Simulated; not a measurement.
# The cost of calculations on LiGe

LiGe has 2 atoms, and is taken here as neutral and with spin multiplicity 6, which need not be its ground state. A run at the CCSD(T)/def2-QZVPP level (124 basis functions) needed 18 s, on 1 thread of an Arm Neoverse V1. Every run below took under a minute.

Neighbour distances: Li–Ge 2.39 Å. Single points, run with an electronic-structure code. Settings: def2-QZVPP (124 functions). Each run used 1 thread of an Arm Neoverse V1.

| Method | Energy (hartree) | Correlation energy (hartree) | Wall time | Notes |
| --- | --- | --- | --- | --- |
| BLYP | −2084.27169 | – | 4.0 s | unrestricted |
| PBE | −2083.89184 | – | 3.8 s | unrestricted |
| B97M-V | −2083.84713 | – | 16 s | unrestricted |
| r²SCAN | −2084.23294 | – | 8.5 s | unrestricted |
| HF | −2082.64828 | – | 2.6 s | unrestricted |
| B3LYP | −2084.27496 | – | 6.0 s | unrestricted |
| PBE0 | −2083.96030 | – | 4.6 s | unrestricted |
| ωB97M-V | −2084.10527 | – | 15 s | unrestricted |
| B2PLYP | −2083.80674 | – | 8.5 s | 15 frozen orbitals; unrestricted |
| CCSD(T) | −2082.67592 | −0.02998 | 18 s | 15 frozen orbitals; restricted open-shell |

No ratio to PBE is drawn for the higher levels, because of different settings or searches for a lower state.

The CCSD(T) run was launched with `dft run in.yaml --threads 1 --pin off --events-out ev --progress --plain --max-ram 2393MiB`.

Each time is the wall time of a single run on a shared host, where other jobs can slow it. The times of the program are those of a development build of December 2026. Unless noted, its times include a search for a lower state from other starts. Results belong to these settings; their convergence is not shown here.
